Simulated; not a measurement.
# Timings for BSiNH4: PBE, CCSD(T) and more

BSiNH4 has 7 atoms, and is taken here as neutral and with spin multiplicity 1. A run at the CCSD(T)/def2-TZVPP level (160 basis functions) took 11 s, on 2 threads of an Arm Neoverse V2.

Neighbour distances: Si–N 1.53 Å, B–Si 1.98 Å, N–H 1.00 Å, B–H 1.21 Å. Single points, run with an electronic-structure code. Settings: def2-TZVPP (160 functions). Hardware for each run: 2 threads of an Arm Neoverse V2.

| Method | Energy (hartree) | Correlation energy (hartree) | HOMO–LUMO gap (eV) | Wall time | Notes |
| --- | --- | --- | --- | --- | --- |
| PBE-D4 | −371.23712 | – | – | 1.1 s |  |
| r²SCAN-D4 | −371.41444 | – | – | 2.1 s |  |
| B3LYP-D4 | −371.52815 | – | – | 1.4 s |  |
| PBE0-D4 | −371.26662 | – | 7.42 | 1.1 s |  |
| ωB97M-V | −371.43077 | – | – | 4.3 s |  |
| CCSD(T) | −370.86263 | −0.49477 | – | 11 s | 7 frozen orbitals |

On like hardware and at like settings, r²SCAN-D4 took about 2.0 times as long as PBE-D4, ωB97M-V about 4.1 times and CCSD(T) about 10 times.

The CCSD(T) run was launched with `dft run in.yaml --threads 2 --pin off --events-out ev --progress --plain --max-ram 4352MiB`.

Each time is the wall time of a single run on a host shared with other jobs, which makes it rough. The times of the program are those of a development build of December 2026. Unless noted, its times include a search for a lower state from other starts. The results hold for the settings shown, and need not be converged.
